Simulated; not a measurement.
# The cost of calculations on BaCu

The system is a crystal of composition BaCu. A relaxation of cell and atoms at the r²SCAN level (8 atoms, 12×12×4 k mesh) took 12 min, on 1 thread of an Arm Neoverse V2.

Starting cell: 8 atoms, space group P6_3/mmc, edges of 4.435, 4.435 and 16.861 Å, angles of 90°, 90° and 120°, 35.90 Å³ per atom. Relaxations of cell and atoms, computed with an electronic-structure code. Settings: a 12×12×4 k mesh; no spin polarisation. Hardware for each run: 1 thread of an Arm Neoverse V2.
- PBE-D3(BJ) (plane waves to 420 eV with PAW): 6.9 min; relaxed volume 33.68 Å³/atom, no gap
- r²SCAN (plane waves to 500 eV with PAW): 12 min; relaxed volume 35.92 Å³/atom, no gap

No cost ratio is given, since the runs differ in settings.

The r²SCAN run was launched with `dft run input.yaml --threads 1 --pin off --max-ram 2560MiB --backend cpu --events-out ev --progress --plain --runs-dir out`.

Each time is the wall time of a single run on a shared host, where other jobs can slow it. The times of the program are those of a development build of December 2026. Results belong to these settings; their convergence is not shown here.
